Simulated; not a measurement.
# How long does r²SCAN take for SnSi2H2Cl?

SnSi2H2Cl (SMILES [SiH+]=[Sn]=[SiH]Cl) has 6 atoms, and is taken here with a charge of +1 and with spin multiplicity 1. A run at the r²SCAN-D4/def2-SVP level (90 basis functions) finished in 3.9 s, on 1 thread of an Arm Neoverse V2. Every run below took under ten seconds.

Neighbour distances: Sn–Si 2.45 to 2.60 Å, Si–Cl 1.99 Å, Si–H 1.47 to 1.48 Å. Single points, computed with an electronic-structure code. Hardware for each run: 1 thread of an Arm Neoverse V2.

| Method | Basis | Energy (hartree) | HOMO–LUMO gap (eV) | Wall time | Notes |
| --- | --- | --- | --- | --- | --- |
| r²SCAN-D4 | def2-SVP (90 functions) | −1254.05026 | 1.24 | 3.9 s | no search from other starts; core potential |
| HF | STO-3G (56 functions) | −6989.98662 | – | 1.6 s |  |

No ratio is drawn from the two times, since the runs differ in settings.

The r²SCAN-D4/def2-SVP run was launched with `dft run input.yaml --threads 1 --pin off --max-ram 2610MiB --events-out events.jsonl --progress --plain --runs-dir runs`.

Each time is the wall time of a single run on a host shared with other jobs, which makes it rough. The program was a development build of December 2026, and later builds may differ in speed. Unless noted, its times include a search for a lower state from other starts. The results hold for the settings shown, and need not be converged.
